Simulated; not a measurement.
# How long does CCSD(T) take for MgAlH?

MgAlH has 3 atoms, and is taken here as neutral and with spin multiplicity 3, which need not be its ground state. A run at the CCSD(T)/def2-QZVPP level (163 basis functions) needed 11 s, on 4 threads of an Arm Neoverse V1. Every run below took under five minutes.

Neighbour distances: Mg–Al 2.68 Å, Al–H 1.61 Å. The geometry need not be a minimum. Single points, computed with an electronic-structure code.

| Method | Basis | Energy (hartree) | Correlation energy (hartree) | Wall time | Hardware | Notes |
| --- | --- | --- | --- | --- | --- | --- |
| LDA | cc-pVDZ (41 functions) | −441.00083 | – | 1.4 s | 1 thread, Arm Neoverse V1 | unrestricted |
| PBE | cc-pVDZ (41 functions) | −442.75794 | – | 3.2 s | 1 thread, Arm Neoverse V1 | unrestricted |
| r²SCAN | cc-pVDZ (41 functions) | −442.96520 | – | 8.5 s | 1 thread, Arm Neoverse V1 | unrestricted |
| HF | cc-pVDZ (41 functions) | −442.04991 | – | 0.51 s | 1 thread, Arm Neoverse V1 | unrestricted |
| B3LYP | cc-pVDZ (41 functions) | −443.06088 | – | 2.7 s | 1 thread, Arm Neoverse V1 | unrestricted |
| PBE0 | cc-pVDZ (41 functions) | −442.80233 | – | 3.0 s | 1 thread, Arm Neoverse V1 | unrestricted |
| ωB97M-V | cc-pVDZ (41 functions) | −442.97833 | – | 11 s | 1 thread, Arm Neoverse V1 | unrestricted |
| B2PLYP | cc-pVDZ (41 functions) | −442.78025 | – | 2.2 s | 1 thread, Arm Neoverse V1 | 10 frozen orbitals; unrestricted |
| MP2 | cc-pVDZ (41 functions) | −442.12155 | −0.07163 | 0.15 s | 1 thread, Arm Neoverse V1 | no frozen orbitals; unrestricted; no search from other starts; density fitting |
| RPA@PBE | cc-pVDZ (41 functions) | −442.20826 | −0.17358 | 4.2 s | 1 thread, Arm Neoverse V1 | 10 frozen orbitals; unrestricted |
| MRCISD+Q(4,4) | cc-pVDZ (41 functions) | −442.14051 | – | 1.8 s | 1 thread, Arm Neoverse V1 | frozen core; restricted open-shell |
| CCSD(T) | cc-pVDZ (41 functions) | −442.13944 | −0.08953 | 1.5 s | 1 thread, Arm Neoverse V1 | 10 frozen orbitals; unrestricted |
| CCSD(T) | def2-QZVPP (163 functions) | −442.17511 | −0.10689 | 11 s | 4 threads, Arm Neoverse V1 | 10 frozen orbitals; unrestricted |
| CCSDT(Q) | cc-pVDZ (41 functions) | −442.14063 | −0.09072 | 5.5 s | 1 thread, Arm Neoverse V1 | 10 frozen orbitals; unrestricted |
| CCSDTQ | 6-31G (28 functions) | −442.06231 | −0.05486 | 14 s | 1 thread, Arm Neoverse N1 | 10 frozen orbitals; unrestricted |
| full CI | cc-pVDZ (41 functions) | −442.14066 | – | 61 s | 1 thread, Arm Neoverse V1 | 10 frozen orbitals; restricted open-shell |

No ratio to PBE/cc-pVDZ is drawn for the higher levels, because of different hardware or settings or searches for a lower state. CCSDT(Q)/cc-pVDZ lies 1.19 millihartree below CCSD(T)/cc-pVDZ.

The CCSD(T)/def2-QZVPP run was launched with `dft run in.yaml --threads 4 --pin off --events-out ev --progress --plain --max-ram 9574MiB`.

Times are wall-clock times, each measured once on a host shared with other jobs, which makes it rough. The program was a development build of December 2026, and later builds may differ in speed. Unless noted, its times include a search for a lower state from other starts. Results belong to these settings; their convergence is not shown here.
